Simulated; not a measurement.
# How long does HSE06 take for ZnSnN2?

The system is a periodic cell of composition ZnSnN2. A run at the HSE06 level (32 atoms, 2×2×2 k mesh) took 3.4 min, on 8 threads of an Intel Xeon 6975P-C (Granite Rapids). Every run below took under five minutes.

Cell: 32 atoms, space group P1, edges of 11.665, 6.735 and 5.474 Å, angles of 89.9°, 90° and 89.9°, 13.44 Å³ per atom. Single points, computed with an electronic-structure code. Settings: plane waves to 420 eV with PAW; no spin polarisation.
- PBE (3×5×6 mesh): 38 s on 8 threads of an Intel Xeon 6975P-C (Granite Rapids); gap 0.07 eV
- HSE06 (2×2×2 mesh; also analysis of states): 3.4 min on 8 threads of an Intel Xeon 6975P-C (Granite Rapids); gap 0.64 eV
- PBE0 (2×2×2 mesh; also fields on a grid): 2.8 min on 8 threads of an Arm Neoverse V2; gap 1.30 eV

No ratio to PBE is drawn for HSE06 or PBE0, since the runs differ in hardware or settings.

The HSE06 run was launched with `dft run input.yaml --threads 8 --pin off --max-ram 32768MiB --backend cpu --events-out ev --progress --plain --runs-dir out`.

Times are wall-clock times, each measured once on a host shared with other jobs, which makes it rough. The times of the program are those of a development build of December 2026. Gaps are read on the k mesh, which can miss the band edges. The results hold for the settings shown, and need not be converged.
